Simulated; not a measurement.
# How long does r²SCAN take for ZrS?

The system is a wire of composition ZrS. A relaxation of the atoms and part of the cell at the r²SCAN level (2 atoms, 1×1×26 k mesh) finished in 18 min, on 2 threads of an Arm Neoverse V1.

Starting cell: 2 atoms, edges of 11.100, 9.300 and 2.492 Å, angles of 90°. Relaxation of the atoms and part of the cell, run with an electronic-structure code. Further output: populations and fields on a grid. Settings: plane waves to 500 eV with PAW; a 1×1×26 k mesh; spin-polarised. r²SCAN took 18 min on 2 threads of an Arm Neoverse V1. Result: gap 0.25 eV, net moment 2.00 μB.

Another structure of this composition, at the start: 2 atoms, edges of 9.000, 9.300 and 4.706 Å, angles of 90°. Relaxation of the atoms and part of the cell, computed with an electronic-structure code. Further output: populations and fields on a grid. Settings: plane waves to 420 eV with PAW; a 1×1×14 k mesh; spin-polarised. PBE took 12 s on 2 threads of an AMD EPYC 9R45 (Zen 5). Result: gap 0.29 eV, net moment 2.00 μB.

The r²SCAN run was launched with `dft run input.yaml --threads 2 --pin off --max-ram 5120MiB --backend cpu --events-out ev --progress --plain --runs-dir out`.

Each time is the wall time of a single run on a shared host, where other jobs can slow it. The program was a development build of December 2026, and later builds may differ in speed. With spin, its times can include a search for a lower state. Gaps lie between the cell's highest filled and lowest empty level on the k mesh. Some runs may not have reached the lowest state. The results hold for the settings shown, and need not be converged.
